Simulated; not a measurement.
# CoO3 at 7 levels of theory: results, times and hardware

CoO3 has 4 atoms, and is taken here as neutral and with spin multiplicity 6, which need not be its ground state. A run at the CCSD(T)/def2-TZVPP level (157 basis functions) needed 92 s, on one NVIDIA H100 GPU and 1 thread of an AMD EPYC 7R13 (Zen 3). Every run below took under five minutes.

Neighbour distances: Co–O 1.58 Å. Single points, computed with an electronic-structure code. Settings: unrestricted.

| Method | Basis | Energy (hartree) | Correlation energy (hartree) | Wall time | Hardware | Notes |
| --- | --- | --- | --- | --- | --- | --- |
| PBE | def2-SVP (73 functions) | −1607.45157 | – | 33 s | 1 thread, AMD EPYC 7R13 (Zen 3) |  |
| r²SCAN | def2-SVP (73 functions) | −1607.77569 | – | 74 s | 1 thread, AMD EPYC 7R13 (Zen 3) |  |
| B3LYP | def2-SVP (73 functions) | −1607.87998 | – | 34 s | 1 thread, AMD EPYC 7R13 (Zen 3) |  |
| PBE0 | def2-SVP (73 functions) | −1607.35974 | – | 42 s | 1 thread, AMD EPYC 7R13 (Zen 3) |  |
| ωB97M-V | def2-SVP (73 functions) | −1607.66491 | – | 3.7 min | 1 thread, AMD EPYC 7R13 (Zen 3) |  |
| B2PLYP | def2-SVP (73 functions) | −1607.31176 | – | 2.2 min | 1 thread, AMD EPYC 7R13 (Zen 3) | 12 frozen orbitals |
| CCSD(T) | def2-TZVPP (157 functions) | −1606.85714 | −1.05739 | 92 s | 1 × NVIDIA H100 + 1 thread, AMD EPYC 7R13 (Zen 3) | 12 frozen orbitals |

No ratio to PBE/def2-SVP is drawn for the higher levels, because of different hardware or settings or searches for a lower state. ⟨S²⟩ of the unrestricted determinant reaches 9.08, against 8.75 for a pure spin state. The T1 diagnostic reaches 0.094, so coupled cluster is less dependable here than usual.

The CCSD(T)/def2-TZVPP run was launched with `dft run in.yaml --threads 1 --pin off --events-out ev --progress --plain --max-ram 16896MiB --backend cuda --devices 0, --max-vram 18GiB`.

Times are wall-clock times, each measured once on a host shared with other jobs, which makes it rough. Other jobs may have used the GPU too. The program was a development build of December 2026, and later builds may differ in speed. Unless noted, its times include a search for a lower state from other starts. Results belong to these settings; their convergence is not shown here.
